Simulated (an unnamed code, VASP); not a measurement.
# W4F at 2 levels of theory: results, times and hardware

The system is a slab of composition W4F. A run at the r²SCAN level (5 atoms, 10×10×1 k mesh) took 21 min in VASP, with 1 MPI rank on an Intel Xeon (Emerald Rapids).

Cell: 5 atoms, edges of 2.841, 2.841 and 25.026 Å, angles of 90°. Single point with forces and stress, computed with VASP 6.6.1. Settings: plane waves to 580 eV with PAW (F, W_sv); a 10×10×1 k mesh; no spin polarisation. r²SCAN took 21 min with 1 MPI rank on an Intel Xeon (Emerald Rapids). Result: no gap, largest force 0.216 eV/Å.

The time of r²SCAN includes a first step with PBE, which took 5.4 min.

Another structure of this composition: 5 atoms, edges of 2.855, 4.037 and 20.957 Å, angles of 90°. Single point with forces, populations and fields on a grid, run with the unnamed code. Settings: plane waves to 420 eV with PAW (an earlier set); a 9×7×1 k mesh; spin-polarised; PBE. Result: no gap, largest force 2.373 eV/Å, net moment 0.44 μB.

The forces show that the atoms are well away from equilibrium.

Each step of the r²SCAN run was launched with `mpirun -np 1 vasp_std > vasp.out`.

Times are wall-clock times, each measured once on a shared host, where other jobs can slow it. The unnamed code was a development build of December 2026. Results belong to these settings; their convergence is not shown here.
